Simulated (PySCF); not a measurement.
# The cost of calculations on C9H17NSi

C9H17NSi (SMILES C=C[Si](C=C)(C=C)N(C)CC) has 28 atoms, and is taken here as neutral and with spin multiplicity 1. An NMR calculation at the B3LYP/pcSseg-1 level (279 basis functions) took 24 s in PySCF, on 2 threads of an AMD EPYC 9R45 (Zen 5). Every run below took under a minute.

Neighbour distances include: Si–N 1.74 Å, Si–C 1.87 to 1.88 Å, C–N 1.44 to 1.45 Å, C–C 1.34 to 1.53 Å. NMR calculations, run with PySCF 2.14.0 (with in-house routines). Settings: pcSseg-1 (279 functions); density fitting. Each run used 2 threads of an AMD EPYC 9R45 (Zen 5).

| Method | Mean C shielding (ppm) | Mean H shielding (ppm) | HOMO–LUMO gap (eV) | Wall time | Notes |
| --- | --- | --- | --- | --- | --- |
| B3LYP | 71.4 | 27.12 | 5.27 | 24 s |  |
| PBE0 | 76.7 | 26.94 | 5.67 | 38 s | also field gradients and fields on a grid |

No ratio is drawn from the two times, since the runs differ in settings.

Each time is the wall time of a single run on a shared host, where other jobs can slow it. The results hold for the settings shown, and need not be converged.
